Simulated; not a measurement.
# CH3BOS: results and run times by method

CH3BOS has 7 atoms, and is taken here as neutral and with spin multiplicity 1. A run at the CCSD(T)/def2-TZVPP level (177 basis functions) took 19 s, on 2 threads of an Intel Xeon 6975P-C (Granite Rapids). Every run below took under a minute.

Neighbour distances include: C–S 1.76 Å, C–O 1.53 Å, B–O 1.34 Å, B–C 1.50 Å. Single points, run with an electronic-structure code. Settings: def2-TZVPP (177 functions). Each one ran with 2 threads of an Intel Xeon 6975P-C (Granite Rapids).

| Method | Energy (hartree) | Correlation energy (hartree) | HOMO–LUMO gap (eV) | Wall time | Notes |
| --- | --- | --- | --- | --- | --- |
| PBE-D4 | −537.78829 | – | – | 1.4 s |  |
| r²SCAN-D4 | −538.01622 | – | – | 3.0 s |  |
| B3LYP-D4 | −538.14741 | – | – | 1.8 s |  |
| PBE0-D4 | −537.81656 | – | 5.03 | 2.1 s |  |
| ωB97M-V | −538.03972 | – | – | 4.4 s |  |
| CCSD(T) | −537.35420 | −0.74481 | – | 19 s | 8 frozen orbitals |

With matching settings and hardware, r²SCAN-D4 took about 2.2 times as long as PBE-D4, ωB97M-V about 3.3 times and CCSD(T) about 14 times.

The CCSD(T) run was launched with `dft run in.yaml --threads 2 --pin off --events-out ev --progress --plain --max-ram 4352MiB`.

Times are wall-clock times, each measured once on a host shared with other jobs, which makes it rough. The times of the program are those of a development build of December 2026. Unless noted, its times include a search for a lower state from other starts. Results belong to these settings; their convergence is not shown here.
